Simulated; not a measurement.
# Timings for Si2H2OClF: r²SCAN, CCSD(T) and more

Si2H2OClF (SMILES F[SiH](Cl)O[SiH]) has 7 atoms, and is taken here as neutral and with spin multiplicity 1. A run at the CCSD(T)/def2-SVP level (92 basis functions) needed 4.5 s, on 1 thread of an Intel Xeon 6975P-C (Granite Rapids). Every run below took under ten seconds.

Neighbour distances: Si–Cl 2.07 Å, Si–F 1.63 Å, Si–O 1.67 to 1.70 Å, Si–H 1.48 to 1.57 Å. Single points, run with an electronic-structure code. Each run used 1 thread of an Intel Xeon 6975P-C (Granite Rapids).

| Method | Basis | Energy (hartree) | Correlation energy (hartree) | Wall time | Notes |
| --- | --- | --- | --- | --- | --- |
| MP2 | def2-TZVPP (216 functions) | −1214.00065 | −0.88527 | 5.4 s | 17 frozen orbitals |
| CCSD(T) | def2-SVP (92 functions) | −1213.23991 | −0.72522 | 4.5 s | 17 frozen orbitals |

No cost ratio is given, since the runs differ in settings.

Another geometry was used too. Neighbour distances: Si–Cl 2.01 Å, Si–F 1.60 Å, Si–O 1.58 to 1.74 Å, Si–H 1.46 to 1.52 Å. Single point, run with an electronic-structure code. Settings: def2-TZVPD (230 functions); no search from other starts. PBE0 took 3.9 s on 2 threads of an Intel Xeon Platinum 8259CL (Cascade Lake). Result: energy −1215.13094 hartree.

Another geometry was used too. Neighbour distances: Si–Cl 1.99 Å, Si–F 1.60 Å, Si–O 1.59 to 1.65 Å, Si–H 1.44 to 1.49 Å. Single point, run with an electronic-structure code. Settings: def2-SVP (92 functions); no search from other starts. r²SCAN-D4 took 1.4 s on 1 thread of an Intel Xeon 6975P-C (Granite Rapids). Result: energy −1214.96470 hartree, HOMO–LUMO gap 2.60 eV.

The CCSD(T)/def2-SVP run was launched with `dft run input.yaml --threads 1 --pin off --max-ram 2610MiB --events-out events.jsonl --progress --plain --runs-dir runs`.

Times are wall-clock times, each measured once on a host shared with other jobs, which makes it rough. The times of the program are those of a development build of December 2026. Unless noted, its times include a search for a lower state from other starts. The results hold for the settings shown, and need not be converged.
